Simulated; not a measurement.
How long does CCSD(T) take for CH9InOSSi2?

CH9InOSSi2 has 15 atoms, and is taken here with a charge of +1 and with spin multiplicity 2. A run at the CCSD(T)/def2-TZVPP level (364 basis functions) finished in 2.1 min, on one NVIDIA H100 GPU and 2 threads of an AMD EPYC 7R13 (Zen 3).

Neighbour distances include: In–S 2.47 Å, In–O 2.46 Å, Si–Si 2.34 Å, Si–O 1.69 Å. Single points, computed with an electronic-structure code. Settings: unrestricted; core potential. Each one ran with one NVIDIA H100 GPU and 2 threads of an AMD EPYC 7R13 (Zen 3).

Method     Basis                       Energy (hartree)  Correlation energy (hartree)  Wall time  Notes
PBE-D4     def2-TZVPP (364 functions)  −1285.25500       –                             11 s
r²SCAN-D4  def2-TZVPP (364 functions)  −1285.78809       –                             11 s
B3LYP-D4   def2-TZVPP (364 functions)  −1286.00860       –                             6.5 s
PBE0-D4    def2-TZVPP (364 functions)  −1285.34768       –                             5.0 s
ωB97M-V    def2-TZVPP (364 functions)  −1285.67218       –                             8.0 s
B2PLYP     def2-TZVPP (364 functions)  −1285.17089       –                             8.0 s      21 frozen orbitals
MP2        def2-QZVPP (676 functions)  −1283.78710       −1.34152                      15 s       21 frozen orbitals
CCSD(T)    def2-TZVPP (364 functions)  −1283.61748       −1.20846                      2.1 min    21 frozen orbitals

No ratio to PBE-D4/def2-TZVPP is drawn for the higher levels, because of different settings or searches for a lower state.

The CCSD(T)/def2-TZVPP run was launched with:
    dft run in.yaml --threads 2 --pin off --events-out ev --progress --plain --max-ram 32768MiB --backend cuda --devices 0, --max-vram 18GiB

Each time is the wall time of a single run on a shared host, where other jobs can slow it. Other jobs may have used the GPU too. The program was a development build of December 2026, and later builds may differ in speed. Unless noted, its times include a search for a lower state from other starts. The results hold for the settings shown, and need not be converged.
